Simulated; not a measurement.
# HfCl: results and run times by method

HfCl has 2 atoms, and is taken here as neutral and with spin multiplicity 8, which need not be its ground state. A run at the CCSD(T)/def2-QZVPP level (151 basis functions) needed 3.5 min, on one NVIDIA H100 GPU and 2 threads of an AMD EPYC 7R13 (Zen 3). Every run below took under five minutes.

Neighbour distances: Hf–Cl 3.11 Å. Single points, run with an electronic-structure code. Settings: unrestricted; core potential.

| Method | Basis | Energy (hartree) | Correlation energy (hartree) | Dipole (D) | Wall time | Hardware | Notes |
| --- | --- | --- | --- | --- | --- | --- | --- |
| BLYP | def2-SVP (50 functions) | −507.42656 | – | – | 22 s | 1 thread, Arm Neoverse V1 |  |
| PBE | def2-SVP (50 functions) | −507.28889 | – | – | 33 s | 1 thread, Arm Neoverse V1 |  |
| r²SCAN | def2-SVP (50 functions) | −507.45159 | – | 9.79 | 58 s | 1 thread, Arm Neoverse V1 | also forces |
| HF | def2-SVP (50 functions) | −506.32089 | – | – | 6.5 s | 1 thread, Arm Neoverse V1 |  |
| B3LYP | def2-SVP (50 functions) | −507.47582 | – | – | 30 s | 1 thread, Arm Neoverse V1 |  |
| PBE0 | def2-SVP (50 functions) | −507.29161 | – | 9.40 | 14 s | 1 thread, Arm Neoverse V1 | also forces |
| ωB97M-V | def2-SVP (50 functions) | −507.33526 | – | 9.64 | 61 s | 1 thread, Arm Neoverse V1 | also forces |
| B2PLYP | def2-SVP (50 functions) | −507.12273 | – | – | 15 s | 1 thread, Arm Neoverse V1 | 9 frozen orbitals |
| MP2 | def2-SVP (50 functions) | −506.55781 | −0.23691 | – | 11 s | 1 thread, Arm Neoverse V1 | no frozen orbitals |
| RPA@PBE | def2-SVP (50 functions) | −506.58555 | −0.29484 | – | 26 s | 1 thread, Arm Neoverse V1 | 9 frozen orbitals |
| CCSD(T) | def2-SVP (50 functions) | −506.47098 | −0.15008 | – | 98 s | 1 thread, Arm Neoverse V1 | 9 frozen orbitals; also forces |
| CCSD(T) | def2-QZVPP (151 functions) | −506.74859 | −0.22527 | – | 3.5 min | 1 × NVIDIA H100 + 2 threads, AMD EPYC 7R13 (Zen 3) | 9 frozen orbitals |
| CCSDT(Q) | def2-SVP (50 functions) | −506.47259 | −0.15168 | – | 2.8 min | 1 thread, Arm Neoverse V1 | 9 frozen orbitals |

No ratio to PBE/def2-SVP is drawn for the higher levels, because of different hardware or settings or searches for a lower state. CCSDT(Q)/def2-SVP lies 1.61 millihartree below CCSD(T)/def2-SVP. The T1 diagnostic reaches 0.073, so coupled cluster is less dependable here than usual.

The CCSD(T)/def2-QZVPP run was launched with `dft run in.yaml --threads 2 --pin off --events-out ev --progress --plain --max-ram 24576MiB --backend cuda --devices 0, --max-vram 18GiB`.

Times are wall-clock times, each measured once on a shared host, where other jobs can slow it. Other jobs may have used the GPU too. The program was a development build of December 2026, and later builds may differ in speed. Unless noted, its times include a search for a lower state from other starts. Results belong to these settings; their convergence is not shown here.
